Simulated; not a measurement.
# The cost of calculations on C3H5Si

C3H5Si (SMILES [CH2+]C#C[SiH3]) has 9 atoms, and is taken here with a charge of +1 and with spin multiplicity 1. A run at the CCSD(T)/def2-TZVPP level (205 basis functions) finished in 56 s, on 2 threads of an Arm Neoverse V2.

Neighbour distances: Si–C 1.87 Å, C–C 1.24 to 1.33 Å, Si–H 1.47 to 1.48 Å, C–H 1.09 Å. Single points, run with an electronic-structure code. Settings: def2-TZVPP (205 functions). Each one ran with 2 threads of an Arm Neoverse V2.

| Method | Energy (hartree) | Correlation energy (hartree) | HOMO–LUMO gap (eV) | Wall time | Notes |
| --- | --- | --- | --- | --- | --- |
| PBE-D4 | −406.15722 | – | – | 2.0 s |  |
| r²SCAN-D4 | −406.36169 | – | – | 4.2 s |  |
| B3LYP-D4 | −406.50110 | – | – | 2.4 s |  |
| PBE0-D4 | −406.19017 | – | 3.84 | 2.6 s |  |
| ωB97M-V | −406.37997 | – | – | 8.5 s |  |
| CCSD(T) | −405.74959 | −0.61824 | – | 56 s | 8 frozen orbitals |

On like hardware and at like settings, r²SCAN-D4 took about 2.1 times as long as PBE-D4, ωB97M-V about 4.3 times and CCSD(T) about 28 times.

The CCSD(T) run was launched with `dft run in.yaml --threads 2 --pin off --events-out ev --progress --plain --max-ram 4352MiB`.

Times are wall-clock times, each measured once on a host shared with other jobs, which makes it rough. The program was a development build of December 2026, and later builds may differ in speed. Unless noted, its times include a search for a lower state from other starts. The results hold for the settings shown, and need not be converged.
